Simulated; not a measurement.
# What LDA and CCSD(T) cost for CH4ClFSi2

CH4ClFSi2 has 9 atoms, and is taken here as neutral and with spin multiplicity 1. A run at the CCSD(T)/def2-TZVPP level (244 basis functions) took 3.2 min, on 4 threads of an Arm Neoverse N1. Every run below took under five minutes.

Neighbour distances include: Si–Cl 2.09 Å, Si–C 1.90 to 1.91 Å, C–F 1.41 Å, Si–H 1.48 to 1.49 Å. Single points, run with an electronic-structure code. Hardware for each run: 4 threads of an Arm Neoverse N1.

| Method | Basis | Energy (hartree) | Correlation energy (hartree) | HOMO–LUMO gap (eV) | Dipole (D) | Wall time | Notes |
| --- | --- | --- | --- | --- | --- | --- | --- |
| LDA | def2-TZVPP (244 functions) | −1174.80496 | – | 2.25 | – | 2.2 s |  |
| BLYP-D4 | def2-TZVPP (244 functions) | −1179.60790 | – | 2.34 | – | 3.5 s |  |
| B97M-V | def2-TZVPP (244 functions) | −1179.31692 | – | 2.77 | – | 14 s |  |
| r²SCAN-D4 | def2-TZVPP (244 functions) | −1179.47005 | – | 2.60 | 0.83 | 8.5 s | also forces |
| BHLYP-D4 | def2-TZVPP (244 functions) | −1179.57126 | – | 6.17 | – | 6.0 s |  |
| HSE06-D4 | def2-TZVPP (244 functions) | −1179.05954 | – | 3.45 | – | 6.0 s |  |
| PBE0-D4 | def2-TZVPP (244 functions) | −1179.08706 | – | 4.22 | – | 5.5 s |  |
| B2PLYP | def2-TZVPP (244 functions) | −1179.15825 | – | – | – | 9.5 s | 17 frozen orbitals |
| MP2 | def2-QZVPP (444 functions) | −1178.01744 | −0.90146 | – | – | 36 s | 17 frozen orbitals |
| RPA@PBE | def2-TZVPP (244 functions) | −1178.40522 | −1.39663 | – | – | 9.0 s | 17 frozen orbitals |
| CCSD(T) | def2-TZVPP (244 functions) | −1177.99965 | −0.91999 | – | – | 3.2 min | 17 frozen orbitals |

With matching settings and hardware, B2PLYP/def2-TZVPP took about 4.4 times as long as LDA/def2-TZVPP, RPA@PBE/def2-TZVPP about 4.2 times and CCSD(T)/def2-TZVPP about 89 times. No ratio to LDA/def2-TZVPP is drawn for r²SCAN-D4/def2-TZVPP or MP2/def2-QZVPP, since the runs differ in settings.

The CCSD(T)/def2-TZVPP run was launched with `dft run in.yaml --threads 4 --pin off --events-out ev --progress --plain --max-ram 10444MiB`.

Times are wall-clock times, each measured once on a shared host, where other jobs can slow it. The times of the program are those of a development build of December 2026. Unless noted, its times include a search for a lower state from other starts. The results hold for the settings shown, and need not be converged.
